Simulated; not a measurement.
The cost of calculations on CH6B2Ge

CH6B2Ge (SMILES [BH]1C[BH][GeH2]1) has 10 atoms, and is taken here as neutral and with spin multiplicity 1. A run at the CCSD(T)/def2-TZVPP level (225 basis functions) finished in 84 s, on 4 threads of an Arm Neoverse V2. Every run below took under five minutes.

Neighbour distances include: B–Ge 2.04 to 2.10 Å, B–C 1.52 to 1.56 Å, Ge–H 1.53 Å, C–H 1.09 to 1.13 Å. Single points, run with an electronic-structure code. Each run used 4 threads of an Arm Neoverse V2.

Method     Basis                       Energy (hartree)  Correlation energy (hartree)  HOMO–LUMO gap (eV)  Dipole (D)  Wall time  Notes
LDA        def2-TZVPP (225 functions)  −2164.24584       –                             2.65                –           1.1 s
revPBE-D4  def2-TZVPP (225 functions)  −2168.21032       –                             2.78                –           1.6 s
B97M-V     def2-TZVPP (225 functions)  −2168.01597       –                             3.24                –           8.0 s
r²SCAN-D4  def2-TZVPP (225 functions)  −2168.30640       –                             3.23                1.16        4.0 s      also forces
HF         def2-TZVPD (219 functions)  −2166.04485       –                             –                   –           0.85 s     no search from other starts
HSE06-D4   def2-TZVPP (225 functions)  −2167.98897       –                             3.94                –           2.5 s
LC-ωPBE    def2-TZVPP (225 functions)  −2168.03150       –                             9.53                –           2.1 s
PBE0-D4    def2-TZVPP (225 functions)  −2167.99569       –                             4.72                –           2.1 s
PBE-QIDH   def2-TZVPP (225 functions)  −2167.64565       –                             –                   –           4.3 s      12 frozen orbitals
MP2        def2-QZVPP (440 functions)  −2167.01104       −0.91961                      –                   –           18 s       12 frozen orbitals
RPA@PBE    def2-TZVPP (225 functions)  −2167.06621       −1.07577                      –                   –           3.9 s      12 frozen orbitals
CCSD(T)    def2-TZVPP (225 functions)  −2166.74406       −0.69838                      –                   –           84 s       12 frozen orbitals

With matching settings and hardware, PBE-QIDH/def2-TZVPP took about 4.1 times as long as LDA/def2-TZVPP, RPA@PBE/def2-TZVPP about 3.7 times and CCSD(T)/def2-TZVPP about 80 times. No ratio to LDA/def2-TZVPP is drawn for r²SCAN-D4/def2-TZVPP or MP2/def2-QZVPP, since the runs differ in settings.

The CCSD(T)/def2-TZVPP run was launched with:
    dft run in.yaml --threads 4 --pin off --events-out ev --progress --plain --max-ram 10444MiB

Each time is the wall time of a single run on a host shared with other jobs, which makes it rough. The program was a development build of December 2026, and later builds may differ in speed. Unless noted, its times include a search for a lower state from other starts. The results hold for the settings shown, and need not be converged.
